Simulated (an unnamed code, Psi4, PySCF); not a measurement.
Timings for C2H3N3: PBE, CCSD(T) and more

C2H3N3 (SMILES c1nc[nH]n1) has 8 atoms, and is taken here as neutral and with spin multiplicity 1. A run at the CCSD(T)/def2-SVP level (85 basis functions) took 23 s in the unnamed code, on 1 thread of an Arm Neoverse V1.

Neighbour distances: N–N 1.34 Å, C–N 1.31 to 1.35 Å, N–H 1.01 Å, C–H 1.08 Å. Single points, run with the unnamed code. Settings: def2-SVP (85 functions). Hardware for each run: 1 thread of an Arm Neoverse V1.

Method    Energy (hartree)  Correlation energy (hartree)  HOMO–LUMO gap (eV)  Wall time  Notes
BLYP      −242.00090        –                             5.46                5.4 s
PBE       −241.79976        –                             5.46                5.4 s
r²SCAN    −241.94017        –                             6.02                9.6 s
HF        −240.62008        –                             14.61               2.5 s
B3LYP     −242.07174        –                             7.62                6.9 s
HSE06     −241.79190        –                             7.32                7.2 s
ωB97M-V   −241.99288        –                             12.66               63 s
PBE-QIDH  −241.69716        –                             –                   9.0 s      5 frozen orbitals
MP2       −241.36562        −0.74554                      –                   3.0 s      5 frozen orbitals
RPA@PBE0  −241.62009        −1.01992                      –                   12 s       5 frozen orbitals
CCSD(T)   −241.41487        −0.79479                      –                   23 s       5 frozen orbitals

On like hardware and at like settings, PBE-QIDH took about 1.7 times as long as PBE, MP2 about 0.55 times and RPA@PBE0 about 2.2 times. A ratio under one can come from fewer iterations or a quieter host. No ratio to PBE is drawn for r²SCAN or CCSD(T), since the runs differ in settings. MP2 gives 94 % of the correlation energy of CCSD(T).

The geometry is the same as above. Single points, run with Psi4 1.11. Settings: def2-SVP (85 functions).

Method      Energy (hartree)  Correlation energy (hartree)  HOMO–LUMO gap (eV)  Dipole (D)  Notes
PBE         −241.79976        –                             5.46                2.89        also forces
r²SCAN      −241.94017        –                             6.02                2.94        also forces
HF          −240.62008        –                             14.61               3.06
ωB97M-V     −241.99288        –                             12.66               2.98
DSD-PBEP86  −241.58008        –                             –                   –           5 frozen orbitals; density fitting for correlation
MP2         −241.36562        −0.74554                      –                   –           5 frozen orbitals
MP3         −241.37605        −0.75597                      –                   –           5 frozen orbitals
CCSD        −241.38340        −0.76331                      –                   –           5 frozen orbitals

MP2 gives 98 % of the correlation energy of CCSD.

Another geometry was used too. Neighbour distances: N–N 1.33 Å, C–N 1.31 to 1.36 Å, N–H 1.01 Å, C–H 1.09 Å. Single points, run with PySCF 2.14.0 (with in-house routines). Settings: def2-TZVP (173 functions); density fitting. Each one ran with 1 thread of an Arm Neoverse V1.

Method       Energy (hartree)  HOMO–LUMO gap (eV)  Dipole (D)
BP86-D3(BJ)  −242.36379        5.57                2.86
M06-L        −242.31100        6.03                2.85
HF           −240.89581        13.64               2.99
PBE0-D3(BJ)  −242.07738        7.93                2.90

The CCSD(T)/def2-SVP run was launched with:
    dft run input.yaml --threads 1 --pin off --max-ram 3480MiB --events-out events.jsonl --progress --plain --runs-dir runs

Times are wall-clock times, each measured once on a shared host, where other jobs can slow it. The times of the unnamed code are those of a development build of December 2026. Unless noted, its times include a search for a lower state from other starts. The results hold for the settings shown, and need not be converged.
